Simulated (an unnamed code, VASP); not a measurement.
# How long does HSE06 take for Ga3AlN4?

The system is a crystal of composition Ga3AlN4. A run at the HSE06 level (8 atoms, 4×4×4 k mesh) needed 1.8 min in the unnamed code, on 4 threads of an Arm Neoverse V1.

Cell: 8 atoms, space group Pm, edges of 5.139, 3.163 and 5.477 Å, angles of 90°, 11.13 Å³ per atom. Single points with forces, stress and bands on a path, run with the unnamed code. Settings: no spin polarisation. Each run used 4 threads of an Arm Neoverse V1.

| Method | Basis | k mesh | Gap (eV) | Pressure (GPa) | Largest force (eV/Å) | Wall time | Notes |
| --- | --- | --- | --- | --- | --- | --- | --- |
| PBE | PAW, 420 eV | 6×8×6 | 2.43 | 5.8 | 0.083 | 14 s |  |
| r²SCAN | PAW, 500 eV | 6×8×6 | 2.89 | 0.0 | 0.001 | 24 s | also fields on a grid |
| HSE06 | PAW, 420 eV | 4×4×4 | 3.73 | −0.2 | 0.045 | 1.8 min |  |
| PBE0 | PAW, 420 eV | 4×4×4 | 4.44 | −0.3 | 0.045 | 1.8 min | also fields on a grid |

No ratio to PBE is drawn for r²SCAN, HSE06 or PBE0, since the runs differ in settings.

Starting cell: 8 atoms, space group Pm, edges of 5.142, 3.165 and 5.478 Å, angles of 90°, 11.15 Å³ per atom. Relaxation of cell and atoms, computed with VASP 6.6.1. Settings: plane waves to 660 eV with PAW (Al, Ga_d, N); a 4×8×4 k mesh; no spin polarisation. r²SCAN+rVV10 result: relaxed volume 11.11 Å³/atom, gap 2.86 eV.

The HSE06 run was launched with `dft run input.yaml --threads 4 --pin off --max-ram 5529MiB --backend cpu --events-out ev --progress --plain --runs-dir out`.

Each time is the wall time of a single run on a shared host, where other jobs can slow it. The unnamed code was a development build of December 2026, and later builds may differ in speed. Gaps are read on the k mesh, which can miss the band edges. The results hold for the settings shown, and need not be converged.
